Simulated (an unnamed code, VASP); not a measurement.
# How long does r²SCAN take for Ag2SnAs2?

The system is a crystal of composition Ag2SnAs2. A relaxation of cell and atoms at the r²SCAN+rVV10 level (5 atoms, 8×8×8 k mesh) finished in 2.0 min in the unnamed code, on 2 threads of an Arm Neoverse V1.

Starting cell: 5 atoms, space group I4/mmm, edges of 7.164 Å, angles of 148°, 148° and 45.9°, 20.57 Å³ per atom. Relaxation of cell and atoms, run with the unnamed code. Settings: plane waves to 500 eV with PAW; an 8×8×8 k mesh; no spin polarisation. r²SCAN+rVV10 took 2.0 min on 2 threads of an Arm Neoverse V1. Result: relaxed volume 20.93 Å³/atom, no gap.

The cell is the same as at the start above. Single point with forces and stress, run with VASP 6.6.1. Settings: plane waves to 500 eV with PAW (Ag, As, Sn_d); an 8×8×8 k mesh; no spin polarisation; PBEsol. Result: no gap, pressure 0.0 GPa, largest force 0.017 eV/Å.

The r²SCAN+rVV10 run was launched with `dft run input.yaml --threads 2 --pin off --max-ram 2211MiB --backend cpu --events-out ev --progress --plain --runs-dir out`.

Times are wall-clock times, each measured once on a shared host, where other jobs can slow it. The unnamed code was a development build of December 2026, and later builds may differ in speed. Results belong to these settings; their convergence is not shown here.
